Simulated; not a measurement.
# The cost of calculations on GeHF

GeHF has 3 atoms, and is taken here as neutral and with spin multiplicity 5, which need not be its ground state. A run at the RPA@PBE/cc-pVTZ level (87 basis functions) needed 11 s, on 1 thread of an AMD EPYC 7R13 (Zen 3). Every run below took under a minute.

Neighbour distances: Ge–F 1.75 Å, Ge–H 1.56 Å. Single points, run with an electronic-structure code. Settings: cc-pVTZ (87 functions); unrestricted. Each run used 1 thread of an AMD EPYC 7R13 (Zen 3).

| Method | Energy (hartree) | Correlation energy (hartree) | Wall time | Notes |
| --- | --- | --- | --- | --- |
| PBE | −2176.75069 | – | 8.5 s |  |
| r²SCAN | −2177.11092 | – | 14 s |  |
| HF | −2175.13988 | – | 8.5 s |  |
| B3LYP | −2177.19460 | – | 3.9 s |  |
| PBE0 | −2176.79668 | – | 3.6 s |  |
| ωB97M-V | −2176.99793 | – | 22 s |  |
| B2PLYP | −2176.67863 | – | 9.0 s | 15 frozen orbitals |
| RPA@PBE | −2175.63404 | −0.55348 | 11 s | 15 frozen orbitals |

No ratio to PBE is drawn for the higher levels, because of searches for a lower state. A busy host probably lengthened the run of PBE.

The RPA@PBE run was launched with `dft run in.yaml --threads 1 --pin off --events-out ev --progress --plain --max-ram 2816MiB --backend cpu`.

Times are wall-clock times, each measured once on a shared host, where other jobs can slow it. The program was a development build of December 2026, and later builds may differ in speed. Unless noted, its times include a search for a lower state from other starts. Results belong to these settings; their convergence is not shown here.
